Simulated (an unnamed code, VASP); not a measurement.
# The cost of calculations on Li3SbS3

The system is a crystal of composition Li3SbS3. A relaxation of cell and atoms at the r²SCAN+rVV10 level (7 atoms, 6×6×4 k mesh) took 2.0 min in the unnamed code, on 4 threads of an Arm Neoverse V1.

Starting cell: 7 atoms, space group Cm, edges of 6.464, 6.464 and 6.521 Å, angles of 116.9°, 116.9° and 36.4°, 20.32 Å³ per atom. Relaxation of cell and atoms, computed with the unnamed code. Settings: plane waves to 500 eV with PAW; a 6×6×4 k mesh; no spin polarisation. r²SCAN+rVV10 took 2.0 min on 4 threads of an Arm Neoverse V1. Result: relaxed volume 20.45 Å³/atom, gap 2.10 eV.

The cell is the same as at the start above. Single point with forces and stress, computed with VASP 6.6.1. Settings: plane waves to 750 eV with PAW (Li_sv, S, Sb); a 6×6×4 k mesh; no spin polarisation; PBEsol with 1 MPI rank on an AMD EPYC (Zen 5). Result: gap 1.75 eV, pressure 0.0 GPa, largest force 0.035 eV/Å.

The r²SCAN+rVV10 run was launched with `dft run input.yaml --threads 4 --pin off --max-ram 4608MiB --backend cpu --events-out ev --progress --plain --runs-dir out`.

Times are wall-clock times, each measured once on a shared host, where other jobs can slow it. The times of the unnamed code are those of a development build of December 2026. Gaps are read on the k mesh, which can miss the band edges. Results belong to these settings; their convergence is not shown here.
